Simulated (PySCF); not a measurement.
# How long does B3LYP take for AuSO3?

AuSO3 has 5 atoms, and is taken here with a charge of +1 and with spin multiplicity 1. A run at the B3LYP-D3(BJ)/def2-TZVP level (170 basis functions) took 6.8 s in PySCF, on 1 thread of an Arm Neoverse V1. Every run below took under a minute.

Neighbour distances: Au–O 2.17 Å, S–O 1.42 to 1.48 Å. Single points, run with PySCF 2.14.0 (with in-house routines). Settings: def2-TZVP (170 functions); density fitting; core potential. Each run used 1 thread of an Arm Neoverse V1.
- BP86-D3(BJ): 16 s; energy −759.54356 hartree, HOMO–LUMO gap 2.14 eV
- TPSS-D3(BJ): 23 s; energy −759.37242 hartree, HOMO–LUMO gap 2.32 eV
- HF: 2.6 s; energy −756.68222 hartree, HOMO–LUMO gap 12.55 eV
- B3LYP-D3(BJ): 6.8 s; energy −759.40827 hartree, HOMO–LUMO gap 4.15 eV
- LC-ωPBE: 19 s; energy −759.11048 hartree, HOMO–LUMO gap 10.11 eV
- PBE0-D3(BJ) (also fields on a grid): 10 s; energy −758.97074 hartree, HOMO–LUMO gap 4.79 eV

On like hardware and at like settings, B3LYP-D3(BJ) took about 0.43 times as long as BP86-D3(BJ). A ratio under one can come from fewer iterations or a quieter host. No ratio to BP86-D3(BJ) is drawn for TPSS-D3(BJ) or PBE0-D3(BJ), since the runs differ in settings.

Times are wall-clock times, each measured once on a shared host, where other jobs can slow it. The results hold for the settings shown, and need not be converged.
